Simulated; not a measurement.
# How long does CCSD(T) take for SiNH5Cl2?

SiNH5Cl2 has 9 atoms, and is taken here as neutral and with spin multiplicity 1. A run at the CCSD(T)/def2-TZVPP level (227 basis functions) took 81 s, on 4 threads of an Arm Neoverse V2. Every run below took under five minutes.

Neighbour distances include: Si–Cl 2.07 Å, Si–N 1.81 Å, Cl–H 1.65 Å, Si–H 1.47 Å. The geometry comes from a search for a transition state. Single points, run with an electronic-structure code. Each run used 4 threads of an Arm Neoverse V2.

| Method | Basis | Energy (hartree) | Correlation energy (hartree) | HOMO–LUMO gap (eV) | Wall time | Notes |
| --- | --- | --- | --- | --- | --- | --- |
| BLYP-D4 | def2-TZVPP (227 functions) | −1267.77398 | – | – | 2.1 s |  |
| PBE-D4 | def2-TZVPP (227 functions) | −1267.20398 | – | – | 1.9 s |  |
| B97M-V | def2-TZVPP (227 functions) | −1267.47003 | – | – | 8.0 s |  |
| r²SCAN-D4 | def2-TZVPP (227 functions) | −1267.68073 | – | – | 4.1 s |  |
| HF | STO-3G (37 functions) | −1251.46990 | – | – | 0.10 s |  |
| B3LYP-D4 | def2-TZVPP (227 functions) | −1267.86309 | – | – | 2.5 s |  |
| PBE0-D4 | def2-TZVPP (227 functions) | −1267.31168 | – | 6.81 | 3.0 s |  |
| ωB97M-V | def2-TZVPP (227 functions) | −1267.69635 | – | – | 8.0 s |  |
| B2PLYP | def2-TZVPP (227 functions) | −1267.36704 | – | – | 4.6 s | 16 frozen orbitals |
| MP2 | def2-QZVPP (417 functions) | −1266.28224 | −0.81735 | – | 17 s | 16 frozen orbitals |
| RPA@PBE | def2-TZVPP (227 functions) | −1266.62907 | −1.25570 | – | 4.3 s | 16 frozen orbitals |
| CCSD(T) | def2-TZVPP (227 functions) | −1266.26253 | −0.83564 | – | 81 s | 16 frozen orbitals |

With matching settings and hardware, B2PLYP/def2-TZVPP took about 2.4 times as long as PBE-D4/def2-TZVPP, RPA@PBE/def2-TZVPP about 2.3 times and CCSD(T)/def2-TZVPP about 42 times. No ratio to PBE-D4/def2-TZVPP is drawn for MP2/def2-QZVPP, since the runs differ in settings.

The CCSD(T)/def2-TZVPP run was launched with `dft run in.yaml --threads 4 --pin off --events-out ev --progress --plain --max-ram 9574MiB`.

Each time is the wall time of a single run on a shared host, where other jobs can slow it. The program was a development build of December 2026, and later builds may differ in speed. Unless noted, its times include a search for a lower state from other starts. The results hold for the settings shown, and need not be converged.
